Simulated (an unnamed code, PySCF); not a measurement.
How long does CCSD(T) take for C6H8O?

C6H8O (SMILES COC1=CC=CC1) has 15 atoms, and is taken here as neutral and with spin multiplicity 1. A run at the CCSD(T)/def2-SVP level (138 basis functions) finished in 97 s in the unnamed code, on 2 threads of an Intel Xeon at 2.5 GHz (Skylake/Cascade Lake).

Neighbour distances: C–O 1.34 to 1.40 Å, C–C 1.35 to 1.50 Å, C–H 1.09 to 1.10 Å. Single points, run with the unnamed code. Each one ran with 2 threads of an Intel Xeon at 2.5 GHz (Skylake/Cascade Lake).

Method   Basis                       Energy (hartree)  Correlation energy (hartree)  Wall time  Notes
MP2      def2-TZVPP (329 functions)  −308.00116        −1.20799                      51 s       7 frozen orbitals
CCSD(T)  def2-SVP (138 functions)    −307.52805        −1.07909                      97 s       7 frozen orbitals

No ratio is drawn from the two times, since the runs differ in settings.

Another geometry was used too. Neighbour distances: C–O 1.35 to 1.41 Å, C–C 1.34 to 1.50 Å, C–H 1.07 to 1.09 Å. TDDFT calculation with polarisability, run with PySCF 2.14.0 (with in-house routines). Settings: def2-SVPD (207 functions); density fitting; PBE0 (6 singlets and 2 triplets). Result: lowest singlet excitation 4.77 eV, HOMO–LUMO gap 5.52 eV.

Neighbour distances: C–O 1.35 to 1.41 Å, C–C 1.34 to 1.50 Å, C–H 1.07 to 1.09 Å. Single point, computed with the unnamed code. Settings: def2-SVP (138 functions); no search from other starts. r²SCAN-D4 took 6.3 s on 2 threads of an Intel Xeon at 2.5 GHz (Skylake/Cascade Lake). Result: energy −308.22070 hartree, HOMO–LUMO gap 3.92 eV.

The CCSD(T)/def2-SVP run was launched with:
    dft run input.yaml --threads 2 --pin off --max-ram 5220MiB --events-out events.jsonl --progress --plain --runs-dir runs

Each time is the wall time of a single run on a host shared with other jobs, which makes it rough. The unnamed code was a development build of December 2026, and later builds may differ in speed. Unless noted, its times include a search for a lower state from other starts. Results belong to these settings; their convergence is not shown here.
